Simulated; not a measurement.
Timings for GaGeH4Cl: HF and r²SCAN

GaGeH4Cl (SMILES [Cl][GeH+][GaH3-]) has 7 atoms, and is taken here as neutral and with spin multiplicity 1. A run at the r²SCAN-D4/def2-SVP level (102 basis functions) took 1.2 s, on 2 threads of an Intel Xeon 6975P-C (Granite Rapids). Every run below took under ten seconds.

Neighbour distances: Ga–Ge 2.73 Å, Ge–Cl 2.10 Å, Ge–H 1.66 Å, Ga–H 1.56 to 1.57 Å. Single points, computed with an electronic-structure code. Each one ran with 2 threads of an Intel Xeon 6975P-C (Granite Rapids).

Method     Basis                     Energy (hartree)  HOMO–LUMO gap (eV)  Wall time  Notes
r²SCAN-D4  def2-SVP (102 functions)  −4463.74810       2.81                1.2 s      no search from other starts
HF         STO-3G (49 functions)     −4409.52098       –                   0.26 s

No cost ratio is given, since the runs differ in settings.

The r²SCAN-D4/def2-SVP run was launched with:
    dft run input.yaml --threads 2 --pin off --max-ram 4350MiB --events-out events.jsonl --progress --plain --runs-dir runs

Times are wall-clock times, each measured once on a shared host, where other jobs can slow it. The program was a development build of December 2026, and later builds may differ in speed. Unless noted, its times include a search for a lower state from other starts. The results hold for the settings shown, and need not be converged.
